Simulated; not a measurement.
# The cost of calculations on CH5BSe2

CH5BSe2 has 9 atoms, and is taken here with a charge of −1 and with spin multiplicity 2. A run at the B97/aug-pcseg-2 level (325 basis functions) needed 2.4 min, on 4 threads of an Arm Neoverse V2. Every run below took under five minutes.

Neighbour distances: B–Se 1.94 Å, B–C 1.56 Å, Se–H 1.47 Å, C–H 1.09 to 1.10 Å. Single points, run with an electronic-structure code. Settings: unrestricted. Each one ran with 4 threads of an Arm Neoverse V2.

| Method | Basis | Energy (hartree) | Wall time |
| --- | --- | --- | --- |
| RPBE-D4 | ANO-RCC-VTZP (216 functions) | −4925.72060 | 17 s |
| B97 | aug-pcseg-2 (325 functions) | −4868.98604 | 2.4 min |

No cost ratio is given, since the runs differ in settings.

The B97/aug-pcseg-2 run was launched with `dft run in.yaml --threads 4 --pin off --events-out ev --progress --plain --max-ram 10444MiB`.

Each time is the wall time of a single run on a shared host, where other jobs can slow it. The times of the program are those of a development build of December 2026. Unless noted, its times include a search for a lower state from other starts. Results belong to these settings; their convergence is not shown here.
